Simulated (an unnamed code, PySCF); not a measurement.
# How long does PBE0 take for C5H7F3O?

C5H7F3O (SMILES FCC(F)C1(F)CCO1) has 16 atoms, and is taken here as neutral and with spin multiplicity 1. An NMR calculation at the PBE0/pcSseg-1 level (188 basis functions) finished in 23 s in PySCF, on 1 thread of an Arm Neoverse V2.

Neighbour distances: C–F 1.37 to 1.38 Å, C–O 1.40 to 1.44 Å, C–C 1.53 Å, C–H 1.09 to 1.10 Å. Single points, run with the unnamed code. Each one ran with 4 threads of an Arm Neoverse V1.

| Method | Basis | Energy (hartree) | Notes |
| --- | --- | --- | --- |
| r²SCAN-D4 | def2-SVP (161 functions) | −568.74073 | no search from other starts |
| HF | STO-3G (52 functions) | −559.04797 |  |

Another geometry was used too. Neighbour distances: C–F 1.36 to 1.38 Å, C–O 1.40 to 1.44 Å, C–C 1.53 to 1.54 Å, C–H 1.09 to 1.10 Å. NMR calculation, computed with PySCF 2.14.0 (with in-house routines). Settings: pcSseg-1 (188 functions); density fitting. PBE0 took 23 s on 1 thread of an Arm Neoverse V2. Result: mean C shielding 107.1 ppm, mean H shielding 27.49 ppm, HOMO–LUMO gap 9.73 eV.

The r²SCAN-D4/def2-SVP run was launched with `dft run input.yaml --threads 4 --pin off --max-ram 7830MiB --events-out events.jsonl --progress --plain --runs-dir runs`.

Times are wall-clock times, each measured once on a shared host, where other jobs can slow it. The results hold for the settings shown, and need not be converged.
